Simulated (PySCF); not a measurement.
# C5H11NSi: results and run times by method

C5H11NSi (SMILES C=CC[Si]1(N)CC1) has 18 atoms, and is taken here as neutral and with spin multiplicity 1. An NMR calculation at the PBE0/pcSseg-1 level (181 basis functions) needed 22 s in PySCF, on 1 thread of an Arm Neoverse V2.

Neighbour distances include: Si–N 1.72 Å, Si–C 1.88 to 1.90 Å, C–C 1.32 to 1.55 Å, N–H 1.01 Å. NMR calculations with field gradients, computed with PySCF 2.14.0 (with in-house routines). Settings: density fitting. Each run used 1 thread of an Arm Neoverse V2.

| Method | Basis | Mean C shielding (ppm) | Mean H shielding (ppm) | HOMO–LUMO gap (eV) | Wall time | Notes |
| --- | --- | --- | --- | --- | --- | --- |
| revPBE | 6-31G (89 functions) | 145.6 | 30.93 | 4.39 | 12 s | continuum solvent, dimethylsulfoxide; also a triplet excitation |
| PBE0 | pcSseg-1 (181 functions) | 129.7 | 29.61 | 6.29 | 22 s |  |

No ratio is drawn from the two times, since the runs differ in settings.

Times are wall-clock times, each measured once on a host shared with other jobs, which makes it rough. Results belong to these settings; their convergence is not shown here.
